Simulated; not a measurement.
# What PBE and HSE06 cost for Zr7O15F

The system is a supercell of composition Zr7O15F with a charge of −1 per cell. A run at the HSE06 level (23 atoms, 1×1×1 shifted k mesh) finished in 38 s, on one NVIDIA H100 GPU and 2 threads of an AMD EPYC 7R13 (Zen 3), building on an earlier run. Every run below took under a minute.

Cell: 23 atoms, edges of 7.357 Å, angles of 121°, 121° and 88.2°, 12.05 Å³ per atom. Single points with forces, run with an electronic-structure code. Settings: a 1×1×1 shifted k mesh; spin-polarised; total moment held. Each run used one NVIDIA H100 GPU and 2 threads of an AMD EPYC 7R13 (Zen 3).
- PBE (plane waves to 550 eV with PAW): 20 s; gap 0.23 eV, largest force 0.021 eV/Å, net moment 2.00 μB
- r²SCAN (plane waves to 500 eV with PAW): 30 s; gap 0.43 eV, largest force 0.916 eV/Å, net moment 2.00 μB
- HSE06 (plane waves to 420 eV with PAW; started from an earlier run; also populations, field gradients and analysis of states): 38 s; gap 1.49 eV, largest force 1.901 eV/Å, net moment 2.00 μB

No ratio to PBE is drawn for r²SCAN or HSE06, since the runs differ in settings.

Times are wall-clock times, each measured once on a shared host, where other jobs can slow it. Other jobs may have used the GPU too. The times of the program are those of a development build of December 2026. With spin, its times can include a search for a lower state. Gaps lie between the cell's highest filled and lowest empty level on the k mesh. The 1×1×1 mesh is coarse, and a denser one would cost more. The results hold for the settings shown, and need not be converged.
